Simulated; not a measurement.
# How long does CCSD(T) take for AlSiH2O?

AlSiH2O has 5 atoms, and is taken here with a charge of −1 and with spin multiplicity 1. A run at the CCSD(T)/def2-TZVPPD level (170 basis functions) needed 18 s, on 2 threads of an Arm Neoverse V2. Every run below took under a minute.

Neighbour distances: Al–Si 2.49 Å, Si–O 1.71 Å, Al–O 1.76 Å, Si–H 1.53 Å. Single points, computed with an electronic-structure code. Settings: def2-TZVPPD (170 functions). Each one ran with 2 threads of an Arm Neoverse V2.
- PBE-D4: 1.5 s; energy −608.11669 hartree
- r²SCAN-D4: 3.7 s; energy −608.38358 hartree
- B3LYP-D4: 2.5 s; energy −608.52839 hartree
- PBE0-D4: 2.1 s; energy −608.15892 hartree, HOMO–LUMO gap 3.36 eV
- ωB97M-V: 8.0 s; energy −608.41647 hartree
- CCSD(T) (11 frozen orbitals): 18 s; energy −607.46334 hartree, correlation energy −0.48700 hartree

With matching settings and hardware, r²SCAN-D4 took about 2.5 times as long as PBE-D4, ωB97M-V about 5.3 times and CCSD(T) about 12 times.

The CCSD(T) run was launched with `dft run in.yaml --threads 2 --pin off --events-out ev --progress --plain --max-ram 4352MiB`.

Each time is the wall time of a single run on a shared host, where other jobs can slow it. The program was a development build of December 2026, and later builds may differ in speed. Unless noted, its times include a search for a lower state from other starts. The results hold for the settings shown, and need not be converged.
